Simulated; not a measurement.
# The cost of calculations on C2HF5

C2HF5 has 8 atoms, and is taken here with a charge of +1 and with spin multiplicity 2. A run at the PBE0-D4/def2-SVP level (103 basis functions) needed 3.5 s, on 4 threads of an Intel Xeon at 2.5 GHz (Skylake/Cascade Lake). Every run below took under a minute.

Neighbour distances: C–F 1.27 Å, C–H 1.10 Å. No bond of normal length joins CHF2 and CF3, which come within 2.07 Å. Single points, run with an electronic-structure code. Settings: unrestricted. Each one ran with 4 threads of an Intel Xeon at 2.5 GHz (Skylake/Cascade Lake).

| Method | Basis | Energy (hartree) | Wall time | Notes |
| --- | --- | --- | --- | --- |
| LDA | def2-TZVPP | −572.02391 | 3.4 s |  |
| PBE-D4 | def2-TZVPP | −575.31647 | 5.7 s |  |
| r²SCAN-D4 | def2-TZVPP | −575.62490 | 11 s |  |
| B3LYP-D4 | def2-TZVPP | −575.85751 | 8.4 s |  |
| PBE0-D4 | def2-SVP (103 functions) | −574.60421 | 3.5 s |  |
| ωB97M-V | def2-TZVPP | −575.71438 | 22 s |  |
| B2PLYP | def2-TZVPP | −575.52473 | 15 s | 7 frozen orbitals |

No ratio to PBE-D4/def2-TZVPP is drawn for the higher levels, because of different settings or searches for a lower state.

The PBE0-D4/def2-SVP run was launched with `dft run input.yaml --threads 4 --pin off --max-ram 10240MiB --backend cpu --events-out ev --progress --plain --runs-dir out`.

Each time is the wall time of a single run on a shared host, where other jobs can slow it. The times of the program are those of a development build of December 2026. Unless noted, its times include a search for a lower state from other starts. Results belong to these settings; their convergence is not shown here.
